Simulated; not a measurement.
# The cost of calculations on C3H10OSSi2

C3H10OSSi2 (SMILES CS[SiH]1CC[SiH2]O1) has 17 atoms, and is taken here as neutral and with spin multiplicity 1. A run at the CCSD(T)/def2-SVP level (160 basis functions) took 37 s, on 4 threads of an Arm Neoverse V1. Every run below took under a minute.

Neighbour distances include: Si–S 2.14 Å, C–S 1.84 Å, Si–O 1.69 Å, Si–C 1.90 to 1.91 Å. Single points, run with an electronic-structure code. Hardware for each run: 4 threads of an Arm Neoverse V1.
- MP2 (def2-TZVPP, 390 functions; 19 frozen orbitals): 12 s; energy −1171.10064 hartree, correlation energy −1.16849 hartree
- CCSD(T) (def2-SVP, 160 functions; 19 frozen orbitals): 37 s; energy −1170.39149 hartree, correlation energy −1.03830 hartree

No ratio is drawn from the two times, since the runs differ in settings.

Another geometry was used too. Neighbour distances include: Si–S 2.13 Å, C–S 1.82 Å, Si–O 1.63 to 1.65 Å, Si–C 1.90 to 1.91 Å. Single point, computed with an electronic-structure code. Settings: def2-SVP (160 functions); no search from other starts. r²SCAN-D4 took 2.5 s on 4 threads of an Arm Neoverse V1. Result: energy −1172.21023 hartree.

The CCSD(T)/def2-SVP run was launched with `dft run input.yaml --threads 4 --pin off --max-ram 7830MiB --events-out events.jsonl --progress --plain --runs-dir runs`.

Each time is the wall time of a single run on a shared host, where other jobs can slow it. The program was a development build of December 2026, and later builds may differ in speed. Unless noted, its times include a search for a lower state from other starts. Results belong to these settings; their convergence is not shown here.
